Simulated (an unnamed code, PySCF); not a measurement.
# C4H6O3S: results and run times by method

C4H6O3S (SMILES O=S(=O)(O)C1C=CC1) has 14 atoms, and is taken here as neutral and with spin multiplicity 1.

Neighbour distances include: S–O 1.43 to 1.62 Å, C–S 1.81 Å, C–C 1.33 to 1.54 Å, O–H 0.96 Å. Single points, computed with the unnamed code. Each one ran with 4 threads of an Arm Neoverse V1.

| Method | Basis | Energy (hartree) | Wall time | Notes |
| --- | --- | --- | --- | --- |
| r²SCAN-D4 | def2-SVP (146 functions) | −779.13726 | 2.4 s | no search from other starts |
| HF | STO-3G (50 functions) | −767.32155 | 0.22 s |  |

No ratio is drawn from the two times, since the runs differ in settings.

Another geometry was used too. Neighbour distances include: S–O 1.42 to 1.62 Å, C–S 1.80 Å, C–C 1.33 to 1.54 Å, O–H 0.96 Å. TDDFT calculation with polarisability and fields on a grid, computed with PySCF 2.14.0 (with in-house routines). Settings: def2-SVPD (224 functions); density fitting; PBE0 (6 singlets and 2 triplets). Result: lowest singlet excitation 6.85 eV, HOMO–LUMO gap 7.44 eV.

The r²SCAN-D4/def2-SVP run was launched with `dft run input.yaml --threads 4 --pin off --max-ram 7830MiB --events-out events.jsonl --progress --plain --runs-dir runs`.

Times are wall-clock times, each measured once on a shared host, where other jobs can slow it. The times of the unnamed code are those of a development build of December 2026. Unless noted, its times include a search for a lower state from other starts. The results hold for the settings shown, and need not be converged.
